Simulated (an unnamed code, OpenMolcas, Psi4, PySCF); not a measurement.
How long does CCSD(T) take for C3H4AlF?

C3H4AlF (SMILES C#[C][Al]([CH3])[F]) has 9 atoms, and is taken here as neutral and with spin multiplicity 1. A run at the CCSD(T)/cc-pVDZ level (94 basis functions) took 13 s in the unnamed code, on 1 thread of an AMD EPYC 9R45 (Zen 5).

Neighbour distances: Al–F 1.65 Å, Al–C 1.90 to 1.93 Å, C–C 1.21 Å, C–H 1.07 to 1.09 Å. Single points, computed with the unnamed code. Settings: cc-pVDZ (94 functions). Hardware for each run: 1 thread of an AMD EPYC 9R45 (Zen 5).

Method    Energy (hartree)  Correlation energy (hartree)  HOMO–LUMO gap (eV)  Wall time  Notes
BLYP      −458.96006        –                             4.95                3.6 s
PBE       −458.62618        –                             5.02                3.3 s
r²SCAN    −458.88471        –                             5.54                6.0 s
HF        −457.33459        –                             12.78               1.7 s
HSE06     −458.65061        –                             6.30                5.1 s
PBE0      −458.66736        –                             7.08                4.2 s
ωB97M-V   −458.93440        –                             11.14               35 s
PBE-QIDH  −458.49965        –                             –                   6.3 s      9 frozen orbitals
MP2       −457.97269        −0.63809                      –                   1.9 s      9 frozen orbitals
RPA@PBE   −458.29814        −1.00201                      –                   6.3 s      9 frozen orbitals
CCSD(T)   −458.02737        −0.69277                      –                   13 s       9 frozen orbitals

On like hardware and at like settings, PBE-QIDH took about 1.8 times as long as BLYP, MP2 about 0.54 times and RPA@PBE about 1.7 times. A ratio under one can come from fewer iterations or a quieter host. No ratio to BLYP is drawn for HSE06 or CCSD(T), because of different settings or possibly different loads on the hosts. MP2 gives 92 % of the correlation energy of CCSD(T).

The geometry is the same as above. Single points, computed with OpenMolcas 26.06. Settings: cc-pVDZ (94 functions). Each run used 1 thread of an AMD EPYC 7R43 (Zen 3).

Method   Energy (hartree)  Correlation energy (hartree)  HOMO–LUMO gap (eV)  Dipole (D)  Notes
PBE      −458.62618        –                             5.02                1.95        also forces
r²SCAN   −458.88471        –                             5.54                2.03        also forces
HF       −457.33459        –                             12.78               2.30        also forces
PBE0     −458.66736        –                             7.08                2.09        also forces
B2PLYP   −458.70876        –                             –                   –           9 frozen orbitals
MP2      −457.97269        −0.63809                      –                   –           9 frozen orbitals
CCSD(T)  −458.02737        −0.69277                      –                   –           9 frozen orbitals

On like hardware and at like settings, r²SCAN took about as long as PBE. No ratio to PBE is drawn for the other higher levels, because of different settings or possibly different loads on the hosts. MP2 gives 92 % of the correlation energy of CCSD(T).

The geometry is the same as above. Single points with forces, computed with PySCF 2.14.0. Hardware for each run: 1 thread of an Intel Xeon at 2.5 GHz (Skylake/Cascade Lake).

Method  Basis                    Energy (hartree)  Correlation energy (hartree)  HOMO–LUMO gap (eV)  Dipole (D)  Notes
PBE     cc-pVDZ (94 functions)   −458.62618        –                             5.02                1.95
HF      def2-SVP (94 functions)  −457.08620        –                             12.96               2.14
PBE0    def2-SVP (94 functions)  −458.42563        –                             7.18                1.95
MP2     pcseg-1 (94 functions)   −457.88301        −0.63333                      –                   –           9 frozen orbitals

The geometry is the same as above. Single points, computed with Psi4 1.11. Each one ran with 1 thread of an Intel Xeon Platinum 8259CL (Cascade Lake).

Method      Basis                    Energy (hartree)  Correlation energy (hartree)  HOMO–LUMO gap (eV)  Dipole (D)  Notes
r²SCAN-D4   def2-SVP (94 functions)  −458.64089        –                             5.63                1.90        density fitting
DSD-PBEP86  cc-pVDZ (94 functions)   −458.33451        –                             –                   –           9 frozen orbitals; density fitting for correlation
MP3         cc-pVDZ (94 functions)   −457.99616        −0.66157                      –                   –           9 frozen orbitals

No ratio to r²SCAN-D4/def2-SVP is drawn for DSD-PBEP86/cc-pVDZ or MP3/cc-pVDZ, since the runs differ in settings.

The CCSD(T)/cc-pVDZ (unnamed code) run was launched with:
    dft run molecule.yaml --threads 1 --pin off --max-ram 3480MiB --events-out events.jsonl --progress --plain --runs-dir runs

Times are wall-clock times, each measured once on a host shared with other jobs, which makes it rough. The unnamed code was a development build of December 2026, and later builds may differ in speed. Unless noted, its times include a search for a lower state from other starts. The results hold for the settings shown, and need not be converged.
